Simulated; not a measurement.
# How long does r²SCAN take for AlPH3F2?

AlPH3F2 has 7 atoms, and is taken here with a charge of −1 and with spin multiplicity 1. A run at the r²SCAN-D4/def2-SVPD level (118 basis functions) finished in 1.9 s, on 2 threads of an Intel Xeon Platinum 8259CL (Cascade Lake). Every run below took under ten seconds.

Neighbour distances: P–F 1.88 Å, Al–F 1.68 to 1.78 Å, P–H 1.39 Å, Al–H 1.56 Å. Single points, computed with an electronic-structure code. Hardware for each run: 2 threads of an Intel Xeon Platinum 8259CL (Cascade Lake).

| Method | Basis | Energy (hartree) | HOMO–LUMO gap (eV) | Wall time | Notes |
| --- | --- | --- | --- | --- | --- |
| r²SCAN-D4 | def2-SVPD (118 functions) | −784.93053 | 1.76 | 1.9 s | no search from other starts |
| HF | STO-3G (31 functions) | −773.63229 | – | 0.18 s |  |

No cost ratio is given, since the runs differ in settings. The highest filled level lies above zero in at least one run, where the extra charge is then held only by the finite basis.

The r²SCAN-D4/def2-SVPD run was launched with `dft run input.yaml --threads 2 --pin off --max-ram 4350MiB --events-out events.jsonl --progress --plain --runs-dir runs`.

Each time is the wall time of a single run on a host shared with other jobs, which makes it rough. The program was a development build of December 2026, and later builds may differ in speed. Unless noted, its times include a search for a lower state from other starts. The results hold for the settings shown, and need not be converged.
